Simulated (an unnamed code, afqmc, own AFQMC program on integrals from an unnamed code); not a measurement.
# How long does CCSD(T) take for C2H8BGeN?

C2H8BGeN has 13 atoms, and is taken here as neutral and with spin multiplicity 3, which need not be its ground state. A run at the CCSD(T)/def2-TZVPP level (284 basis functions) needed 68 s in the unnamed code, on one NVIDIA H100 GPU and 1 thread of an AMD EPYC 7R13 (Zen 3).

Neighbour distances include: Ge–N 1.88 Å, C–N 1.40 Å, B–N 1.41 Å, C–C 1.34 Å. The geometry need not be a minimum. Single points, computed with the unnamed code. Settings: unrestricted. Each one ran with one NVIDIA H100 GPU and 1 thread of an AMD EPYC 7R13 (Zen 3).

| Method | Basis | Energy (hartree) | Correlation energy (hartree) | Wall time | Notes |
| --- | --- | --- | --- | --- | --- |
| PBE | def2-TZVP (220 functions) | −2237.00194 | – | 16 s |  |
| r²SCAN | def2-TZVP (220 functions) | −2237.44171 | – | 16 s |  |
| B3LYP | def2-TZVP (220 functions) | −2237.60284 | – | 19 s |  |
| PBE0 | def2-TZVP (220 functions) | −2237.07882 | – | 17 s |  |
| ωB97M-V | def2-TZVP (220 functions) | −2237.33116 | – | 19 s |  |
| B2PLYP | def2-TZVP (220 functions) | −2236.96973 | – | 16 s | 18 frozen orbitals |
| MP2 | def2-QZVPP (557 functions) | −2235.65489 | −0.76956 | 19 s | 18 frozen orbitals |
| CCSD(T) | def2-TZVPP (284 functions) | −2235.65070 | −0.81537 | 68 s | 18 frozen orbitals |

No ratio to PBE/def2-TZVP is drawn for the higher levels, because of different settings or searches for a lower state.

The geometry is the same as above. Single point, computed with afqmc (an in-house AFQMC program). Settings: def2-SVP (128 functions); unrestricted; 28 correlated electrons; integrals made beforehand. AFQMC/CISD (phaseless, with the CISD trial state; statistical error 0.44 millihartree) result: energy −2235.06964 hartree.

The CCSD(T)/def2-TZVPP run was launched with `dft run in.yaml --threads 1 --pin off --events-out ev --progress --plain --max-ram 24576MiB --backend cuda --devices 0, --max-vram 18GiB`.

Times are wall-clock times, each measured once on a host shared with other jobs, which makes it rough. Other jobs may have used the GPU too. The unnamed code was a development build of December 2026, and later builds may differ in speed. Unless noted, its times include a search for a lower state from other starts. Results belong to these settings; their convergence is not shown here.
